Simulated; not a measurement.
# How long does PBE0 take for Pt2H3?

Pt2H3 has 5 atoms, and is taken here as neutral and with spin multiplicity 2. A run at the PBE0-D4/def2-TZVPD level (113 basis functions) finished in 8.0 s, on 4 threads of an Arm Neoverse V1. Every run below took under a minute.

Neighbour distances: Pt–Pt 2.51 Å, Pt–H 1.53 to 1.55 Å. Single points, run with an electronic-structure code. Settings: def2-TZVPD (113 functions); unrestricted; core potential. Each run used 4 threads of an Arm Neoverse V1.
- PBE-D4 (no search from other starts; started from an earlier run): 4.5 s; energy −240.55952 hartree
- r²SCAN-D4 (no search from other starts; started from an earlier run): 11 s; energy −240.56717 hartree
- PBE0-D4: 8.0 s; energy −240.42899 hartree

No ratio to PBE-D4 is drawn for r²SCAN-D4 or PBE0-D4, because of different settings or a start from an earlier run.

The PBE0-D4 run was launched with `dft run in.yaml --threads 4 --pin off --events-out ev --progress --plain --max-ram 3916MiB`.

Each time is the wall time of a single run on a host shared with other jobs, which makes it rough. The program was a development build of December 2026, and later builds may differ in speed. Unless noted, its times include a search for a lower state from other starts. The results hold for the settings shown, and need not be converged.
